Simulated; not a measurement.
# Timings for GaAs2: PBE, HSE06 and more

GaAs2 has 3 atoms, and is taken here with a charge of −1 and with spin multiplicity 1. A run at the HSE06-D4/def2-TZVPD level (162 basis functions) finished in 10 s, on 4 threads of an Arm Neoverse V2, building on an earlier run.

Neighbour distances: Ga–As 2.27 Å. Single points, computed with an electronic-structure code. Settings: def2-TZVPD (162 functions); no search from other starts; started from an earlier run. Hardware for each run: 4 threads of an Arm Neoverse V2.

| Method | Energy (hartree) | HOMO–LUMO gap (eV) | Wall time | Notes |
| --- | --- | --- | --- | --- |
| PBE-D4 | −6395.70007 | – | 40 s | also forces |
| r²SCAN-D4 | −6396.61935 | – | 13 s |  |
| HSE06-D4 | −6395.85321 | 0.24 | 10 s |  |
| PBE0-D4 | −6395.84795 | 0.95 | 11 s |  |
| r²SCANh-D4 | −6396.59258 | 0.18 | 17 s |  |

No ratio to PBE-D4 is drawn for the higher levels, since the runs differ in settings. The highest filled level lies above zero in at least one run, where the extra charge is then held only by the finite basis.

The HSE06-D4 run was launched with `dft run in.yaml --threads 4 --pin off --events-out ev --progress --plain --max-ram 3916MiB`.

Times are wall-clock times, each measured once on a shared host, where other jobs can slow it. The program was a development build of December 2026, and later builds may differ in speed. The results hold for the settings shown, and need not be converged.
